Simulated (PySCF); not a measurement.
# What PBE and B3LYP cost for C2H8BFSi

C2H8BFSi (SMILES BC([SiH3])CF) has 13 atoms, and is taken here as neutral and with spin multiplicity 1. An NMR calculation at the B3LYP/pcSseg-2 level (299 basis functions) needed 43 s in PySCF, on 1 thread of an Arm Neoverse V1. Every run below took under a minute.

Neighbour distances include: Si–C 1.94 Å, C–F 1.38 Å, C–C 1.51 Å, B–C 1.54 Å. NMR calculations, computed with PySCF 2.14.0 (with in-house routines). Settings: pcSseg-2 (299 functions); density fitting. Hardware for each run: 1 thread of an Arm Neoverse V1.

| Method | Mean C shielding (ppm) | Mean H shielding (ppm) | HOMO–LUMO gap (eV) | Wall time |
| --- | --- | --- | --- | --- |
| KT2 | 113.2 | 26.57 | 5.22 | 55 s |
| PBE | 107.9 | 26.48 | 5.15 | 54 s |
| B3LYP | 110.4 | 26.84 | 6.97 | 43 s |
| B97-2 | 117.3 | 26.85 | 7.16 | 42 s |
| PBE0 | 116.6 | 26.65 | 7.39 | 41 s |

At the same numerical settings on the same kind of machine, B3LYP took about 0.78 times as long as PBE. A ratio under one can come from fewer iterations or a quieter host. No ratio to PBE is drawn for B97-2 or PBE0, because of possibly different loads on the hosts.

Each time is the wall time of a single run on a host shared with other jobs, which makes it rough. Results belong to these settings; their convergence is not shown here.
